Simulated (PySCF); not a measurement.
# EuNH6 at 2 levels of theory: results, times and hardware

EuNH6 has 8 atoms, and is taken here as neutral and with spin multiplicity 1. A run at the r²SCAN level (77 basis functions) needed 6.4 s in PySCF, on 2 threads of an Arm Neoverse V1, building on an earlier run. Every run below took under ten seconds.

Neighbour distances: Eu–N 2.54 Å, Eu–H 2.07 Å, N–H 1.02 Å. Single points with forces, run with PySCF 2.14.0. Settings: Eu lcecp-1-SVP with ECP52, H def2-SVP, N def2-SVP (77 functions); density fitting; 6 f electrons in the core, outside the multiplicity; started from an earlier run. Each run used 2 threads of an Arm Neoverse V1.

| Method | Energy (hartree) | HOMO–LUMO gap (eV) | Dipole (D) | Wall time |
| --- | --- | --- | --- | --- |
| M06-L | −93.57737 | 4.41 | 5.48 | 6.4 s |
| r²SCAN | −93.55343 | 4.12 | 5.60 | 6.4 s |

No cost ratio is given, because of a start from an earlier run.

The r²SCAN run was launched with `OMP_NUM_THREADS=2 python run.py`.

Times are wall-clock times, each measured once on a host shared with other jobs, which makes it rough. Results belong to these settings; their convergence is not shown here.
